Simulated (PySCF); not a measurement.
# C6H8O2 at 2 levels of theory: results, times and hardware

C6H8O2 (SMILES COC(=O)C=C1CC1) has 16 atoms, and is taken here as neutral and with spin multiplicity 1. An NMR calculation at the PBE0/pcSseg-1 level (176 basis functions) finished in 67 s in PySCF, on 1 thread of an AMD EPYC.

Neighbour distances: C–O 1.21 to 1.42 Å, C–C 1.32 to 1.52 Å, C–H 1.08 to 1.09 Å. NMR calculations with field gradients, computed with PySCF 2.14.0 (with in-house routines). Settings: density fitting. Each run used 1 thread of an AMD EPYC.

| Method | Basis | Mean C shielding (ppm) | Mean H shielding (ppm) | HOMO–LUMO gap (eV) | Wall time | Notes |
| --- | --- | --- | --- | --- | --- | --- |
| OPBE | aug-cc-pVDZ (256 functions) | 117.6 | 28.61 | 4.27 | 1.8 min | continuum solvent, dimethylsulfoxide; also a triplet excitation |
| PBE0 | pcSseg-1 (176 functions) | 101.8 | 28.76 | 6.66 | 67 s |  |

No cost ratio is given, since the runs differ in settings.

Times are wall-clock times, each measured once on a shared host, where other jobs can slow it. The results hold for the settings shown, and need not be converged.
